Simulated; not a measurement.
# MgBeNHS at 2 levels of theory: results, times and hardware

MgBeNHS has 5 atoms, and is taken here as neutral and with spin multiplicity 1. A run at the r²SCAN-D4/def2-SVP level (64 basis functions) finished in 2.0 s, on 2 threads of an Intel Xeon at 2.5 GHz (Skylake/Cascade Lake).

Neighbour distances include: Mg–S 2.70 Å, N–S 1.81 Å, Be–S 1.99 Å, Mg–N 2.25 Å. Single points, computed with an electronic-structure code. Each one ran with 2 threads of an Intel Xeon at 2.5 GHz (Skylake/Cascade Lake).
- r²SCAN-D4 (def2-SVP, 64 functions; no search from other starts): 2.0 s; energy −667.98739 hartree, HOMO–LUMO gap 1.56 eV
- HF (STO-3G, 29 functions): 0.35 s; energy −658.98049 hartree

No cost ratio is given, since the runs differ in settings.

The r²SCAN-D4/def2-SVP run was launched with `dft run input.yaml --threads 2 --pin off --max-ram 4350MiB --events-out events.jsonl --progress --plain --runs-dir runs`.

Times are wall-clock times, each measured once on a shared host, where other jobs can slow it. The program was a development build of December 2026, and later builds may differ in speed. Unless noted, its times include a search for a lower state from other starts. The results hold for the settings shown, and need not be converged.
